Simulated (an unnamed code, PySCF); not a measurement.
# C5H7FGaN at 4 levels of theory: results, times and hardware

C5H7FGaN (SMILES [F][GaH2-][n+]1ccccc1) has 15 atoms, and is taken here as neutral and with spin multiplicity 1. A run at the CCSD(T)/def2-SVP level (165 basis functions) took 1.8 min in the unnamed code, on 2 threads of an Intel Xeon at 2.7 GHz.

Neighbour distances include: Ga–F 1.80 Å, Ga–N 2.13 Å, C–N 1.35 Å, C–C 1.40 Å. Single points, run with the unnamed code. Each run used 2 threads of an Intel Xeon at 2.7 GHz.

| Method | Basis | Energy (hartree) | Correlation energy (hartree) | Wall time | Notes |
| --- | --- | --- | --- | --- | --- |
| MP2 | def2-TZVPP (363 functions) | −2272.22038 | −1.47949 | 28 s | 16 frozen orbitals |
| CCSD(T) | def2-SVP (165 functions) | −2271.40033 | −1.30468 | 1.8 min | 16 frozen orbitals |

No ratio is drawn from the two times, since the runs differ in settings.

Another geometry was used too. Neighbour distances include: Ga–F 1.75 Å, Ga–N 2.09 Å, C–N 1.33 Å, C–C 1.38 to 1.39 Å. TDDFT calculation with polarisability and fields on a grid, run with PySCF 2.14.0 (with in-house routines). Settings: def2-SVPD (237 functions); density fitting; PBE0 (6 singlets and 2 triplets). Result: lowest singlet excitation 4.47 eV, HOMO–LUMO gap 5.41 eV.

Another geometry was used too. Neighbour distances include: Ga–F 1.75 Å, Ga–N 2.08 Å, C–N 1.33 Å, C–C 1.38 to 1.39 Å. Single point, run with the unnamed code. Settings: def2-SVP (165 functions); no search from other starts. r²SCAN-D4 took 3.6 s on 2 threads of an Intel Xeon at 2.7 GHz. Result: energy −2273.54392 hartree.

The CCSD(T)/def2-SVP run was launched with `dft run input.yaml --threads 2 --pin off --max-ram 5220MiB --events-out events.jsonl --progress --plain --runs-dir runs`.

Times are wall-clock times, each measured once on a shared host, where other jobs can slow it. The unnamed code was a development build of December 2026, and later builds may differ in speed. Unless noted, its times include a search for a lower state from other starts. The results hold for the settings shown, and need not be converged.
